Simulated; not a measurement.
The cost of calculations on InGeSiH4

InGeSiH4 (SMILES [SiH3][In+][GeH]) has 7 atoms, and is taken here with a charge of +1 and with spin multiplicity 1. A run at the r²SCAN-D4/def2-SVP level (96 basis functions) took 1.3 s, on 2 threads of an Intel Xeon Platinum 8488C (Sapphire Rapids). Every run below took under ten seconds.

Neighbour distances: In–Ge 2.91 Å, In–Si 2.82 Å, Ge–H 1.63 Å, Si–H 1.47 to 1.48 Å. Single points, run with an electronic-structure code. Hardware for each run: 2 threads of an Intel Xeon Platinum 8488C (Sapphire Rapids).

Method     Basis                    Energy (hartree)  HOMO–LUMO gap (eV)  Wall time  Notes
r²SCAN-D4  def2-SVP (96 functions)  −2558.42529       1.54                1.3 s      no search from other starts; core potential
HF         STO-3G (58 functions)    −8022.36895       –                   0.63 s

No cost ratio is given, since the runs differ in settings.

The r²SCAN-D4/def2-SVP run was launched with:
    dft run input.yaml --threads 2 --pin off --max-ram 4350MiB --events-out events.jsonl --progress --plain --runs-dir runs

Each time is the wall time of a single run on a host shared with other jobs, which makes it rough. The program was a development build of December 2026, and later builds may differ in speed. Unless noted, its times include a search for a lower state from other starts. Results belong to these settings; their convergence is not shown here.
